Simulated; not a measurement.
# Timings for CoHCl2: PBE, RPA@PBE and more

CoHCl2 has 4 atoms, and is taken here as neutral and with spin multiplicity 3, which need not be its ground state. A run at the RPA@PBE/def2-SVP level (72 basis functions) needed 49 s, on 1 thread of an AMD EPYC 7R13 (Zen 3).

Neighbour distances: Co–Cl 2.10 Å, Co–H 1.63 Å. Single points, run with an electronic-structure code. Settings: def2-SVP (72 functions); unrestricted. Each one ran with 1 thread of an AMD EPYC 7R13 (Zen 3).

| Method | Energy (hartree) | Correlation energy (hartree) | Wall time | Notes |
| --- | --- | --- | --- | --- |
| PBE | −2302.71823 | – | 40 s |  |
| r²SCAN | −2303.26893 | – | 2.4 min |  |
| HF | −2300.52847 | – | 36 s |  |
| B3LYP | −2303.38907 | – | 37 s |  |
| PBE0 | −2302.78351 | – | 42 s |  |
| ωB97M-V | −2303.18776 | – | 1.9 min |  |
| B2PLYP | −2302.69500 | – | 2.0 min | 19 frozen orbitals |
| RPA@PBE | −2301.23178 | −0.89120 | 49 s | 19 frozen orbitals |

No ratio to PBE is drawn for the higher levels, because of searches for a lower state. ⟨S²⟩ of the unrestricted determinant reaches 2.86, against 2.00 for a pure spin state.

The RPA@PBE run was launched with `dft run in.yaml --threads 1 --pin off --events-out ev --progress --plain --max-ram 4096MiB --backend cpu`.

Each time is the wall time of a single run on a host shared with other jobs, which makes it rough. The times of the program are those of a development build of December 2026. Unless noted, its times include a search for a lower state from other starts. The results hold for the settings shown, and need not be converged.
